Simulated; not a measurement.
# Sc2PtCu at 2 levels of theory: results, times and hardware

The system is a crystal of composition Sc2PtCu. A relaxation of cell and atoms at the r²SCAN level (4 atoms, 12×12×12 k mesh) finished in 82 s, on 1 thread of an Arm Neoverse V2. Every run below took under five minutes.

Starting cell: 4 atoms, space group Fm-3m, edges of 4.613 Å, angles of 60°, 17.35 Å³ per atom. Relaxations of cell and atoms, run with an electronic-structure code. Settings: a 12×12×12 k mesh; no spin polarisation.

| Method | Basis | Relaxed volume (Å³/atom) | Gap (eV) | Wall time | Hardware |
| --- | --- | --- | --- | --- | --- |
| PBE | PAW, 420 eV | 17.64 | none | 36 s | 1 thread, Intel Xeon Platinum 8375C (Ice Lake) |
| r²SCAN | PAW, 500 eV | 17.30 | none | 82 s | 1 thread, Arm Neoverse V2 |

No cost ratio is given, since the runs differ in hardware and settings.

The r²SCAN run was launched with `dft run input.yaml --threads 1 --pin off --max-ram 2560MiB --backend cpu --events-out ev --progress --plain --runs-dir out`.

Times are wall-clock times, each measured once on a shared host, where other jobs can slow it. The program was a development build of December 2026, and later builds may differ in speed. The results hold for the settings shown, and need not be converged.
